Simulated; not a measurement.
# How long does PBE0 take for Si8F8?

Si8F8 has 16 atoms, and is taken here as neutral and with spin multiplicity 3, which need not be its ground state. A run at the PBE0-D4/def2-SVP level (256 basis functions) took 57 s, on 4 threads of an Intel Xeon Platinum 8259CL (Cascade Lake). Every run below took under five minutes.

Neighbour distances: Si–Si 2.30 to 2.49 Å, Si–F 1.62 to 1.63 Å. Single points, run with an electronic-structure code. Settings: def2-SVP (256 functions); unrestricted; no search from other starts. Hardware for each run: 4 threads of an Intel Xeon Platinum 8259CL (Cascade Lake).
- PBE-D4 (started from an earlier run): 51 s; energy −3111.81709 hartree
- r²SCAN-D4 (started from an earlier run): 84 s; energy −3113.15588 hartree
- PBE0-D4: 57 s; energy −3111.98900 hartree

No ratio to PBE-D4 is drawn for r²SCAN-D4 or PBE0-D4, because of different settings or a start from an earlier run.

The PBE0-D4 run was launched with `dft run in.yaml --threads 4 --pin off --events-out ev --progress --plain --max-ram 6963MiB`.

Times are wall-clock times, each measured once on a host shared with other jobs, which makes it rough. The times of the program are those of a development build of December 2026. The results hold for the settings shown, and need not be converged.
